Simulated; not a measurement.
Timings for Ge18: PBE, HSE06 and more

The system is a supercell of composition Ge18. A run at the HSE06 level (18 atoms, 6×6×1 k mesh) finished in 46 s, on one NVIDIA H100 GPU and 2 threads of an AMD EPYC 7R13 (Zen 3). Every run below took under a minute.

Cell: 18 atoms, edges of 4.074, 4.074 and 29.939 Å, angles of 90°, 90° and 120°, 23.91 Å³ per atom. Single points, run with an electronic-structure code. Settings: plane waves to 420 eV with PAW (an earlier set); no spin polarisation. Hardware for each run: one NVIDIA H100 GPU and 2 threads of an AMD EPYC 7R13 (Zen 3).

Method      k mesh  Gap (eV)  Wall time  Notes
PBE-D3(BJ)  9×9×1   none      15 s       also forces
HSE06       6×6×1   0.28      46 s

No ratio is drawn from the two times, since the runs differ in settings.

Another structure of this composition, at the start: 18 atoms, edges of 3.998, 3.998 and 29.318 Å, angles of 90°, 90° and 120°, 22.54 Å³ per atom. Relaxation of the atoms and part of the cell, run with an electronic-structure code. Settings: plane waves to 500 eV with PAW (an earlier set); a 9×9×2 k mesh; no spin polarisation. r²SCAN+rVV10 took 25 s on one NVIDIA H100 GPU and 2 threads of an AMD EPYC 7R13 (Zen 3). Result: relaxed volume 22.58 Å³/atom, gap 0.45 eV.

Times are wall-clock times, each measured once on a shared host, where other jobs can slow it. Other jobs may have used the GPU too. The program was a development build of December 2026, and later builds may differ in speed. Gaps lie between the cell's highest filled and lowest empty level on the k mesh. The results hold for the settings shown, and need not be converged.
